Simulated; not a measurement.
# How long does RPA@PBE take for Sn3H6O9?

Sn3H6O9 has 18 atoms, and is taken here as neutral and with spin multiplicity 1. A run at the RPA@PBE/def2-SVP level (234 basis functions) needed 17 s, on 4 threads of an Arm Neoverse V2, building on an earlier run. Every run below took under a minute.

Neighbour distances: Sn–O 1.87 to 2.38 Å, O–O 1.42 to 1.46 Å, Sn–H 1.71 Å, O–H 0.97 to 1.04 Å. Single points, computed with an electronic-structure code. Settings: no search from other starts. Each run used 4 threads of an Arm Neoverse V2.

| Method | Basis | Energy (hartree) | Correlation energy (hartree) | HOMO–LUMO gap (eV) | Wall time | Notes |
| --- | --- | --- | --- | --- | --- | --- |
| PBE-D4 | def2-SVP (234 functions) | −1322.17939 | – | 2.06 | 4.6 s | core potential; started from an earlier run |
| r²SCAN-D4 | def2-TZVP (465 functions) | −1323.63442 | – | 2.52 | 20 s | core potential; started from an earlier run |
| HF | STO-3G (132 functions) | −18557.78405 | – | 9.75 | 4.8 s |  |
| B3LYP-D4 | def2-TZVP (465 functions) | −1323.95133 | – | 3.75 | 29 s | core potential; started from an earlier run |
| PBE0-D4 | def2-SVP (234 functions) | −1322.12894 | – | 4.23 | 8.5 s | core potential; started from an earlier run |
| MP2 | def2-SVP (234 functions) | −1318.51913 | −2.04545 | – | 10 s | 21 frozen orbitals; core potential; started from an earlier run |
| RPA@PBE | def2-SVP (234 functions) | −1319.38147 | −3.11623 | – | 17 s | 21 frozen orbitals; core potential; started from an earlier run |

No ratio to PBE-D4/def2-SVP is drawn for the higher levels, because of different settings or a start from an earlier run.

The RPA@PBE/def2-SVP run was launched with `dft run in.yaml --threads 4 --pin off --events-out ev --progress --plain --max-ram 6963MiB`.

Times are wall-clock times, each measured once on a host shared with other jobs, which makes it rough. The times of the program are those of a development build of December 2026. Results belong to these settings; their convergence is not shown here.
